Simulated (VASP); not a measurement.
# How long does HSE06 take for ThNF?

The system is a crystal of composition ThNF. A run at the HSE06 level (6 atoms, 4×4×4 k mesh) took 1.7 h in VASP, with 1 MPI rank on an Intel Xeon (Emerald Rapids).

Cell: 6 atoms, space group P4/nmm, edges of 4.066, 4.066 and 6.052 Å, angles of 90°, 16.67 Å³ per atom. Single points with forces and stress, run with VASP 6.6.1. Settings: no spin polarisation.
- PBE (plane waves to 600 eV with PAW (F, N, Th); 6×6×4 mesh): 2.0 min with 1 MPI rank on an Intel Xeon; gap 2.52 eV, pressure 0.1 GPa, largest force 0.017 eV/Å
- r²SCAN (plane waves to 800 eV with PAW (F, N, Th); 6×6×4 mesh; also fields on a grid): 7.9 min with 1 MPI rank on an Intel Xeon; gap 2.87 eV, pressure −1.2 GPa, largest force 0.092 eV/Å
- HSE06 (plane waves to 520 eV with PAW (F, N, Th); 4×4×4 mesh): 1.7 h with 1 MPI rank on an Intel Xeon (Emerald Rapids); gap 3.68 eV, pressure −2.1 GPa, largest force 0.367 eV/Å

No ratio to PBE is drawn for r²SCAN or HSE06, since the runs differ in hardware or settings. The times of r²SCAN and HSE06 include a first step with PBE, which took 2.4 min and 38 s.

Each step of the HSE06 run was launched with `mpirun -np 1 vasp_std > vasp.out`.

Times are wall-clock times, each measured once on a shared host, where other jobs can slow it. Gaps are read on the k mesh, which can miss the band edges. The results hold for the settings shown, and need not be converged.
